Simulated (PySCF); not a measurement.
# C6H7 at 2 levels of theory: results, times and hardware

C6H7 (SMILES C[c-]1cccc1) has 13 atoms, and is taken here with a charge of −1 and with spin multiplicity 1. An NMR calculation at the PBE0/pcSseg-1 level (137 basis functions) needed 11 s in PySCF, on 1 thread of an Arm Neoverse V2.

Neighbour distances: C–C 1.39 to 1.50 Å, C–H 1.09 to 1.10 Å. NMR calculations, computed with PySCF 2.14.0 (with in-house routines). Settings: density fitting.

| Method | Basis | Mean C shielding (ppm) | Mean H shielding (ppm) | HOMO–LUMO gap (eV) | Wall time | Hardware | Notes |
| --- | --- | --- | --- | --- | --- | --- | --- |
| OLYP | pcJ-1 (232 functions) | 97.1 | 27.79 | 3.74 | 46 s | 1 thread, Arm Neoverse N1 |  |
| PBE0 | pcSseg-1 (137 functions) | 98.1 | 27.65 | 5.63 | 11 s | 1 thread, Arm Neoverse V2 | also field gradients |

No ratio is drawn from the two times, since the runs differ in hardware and settings.

Each time is the wall time of a single run on a shared host, where other jobs can slow it. Results belong to these settings; their convergence is not shown here.
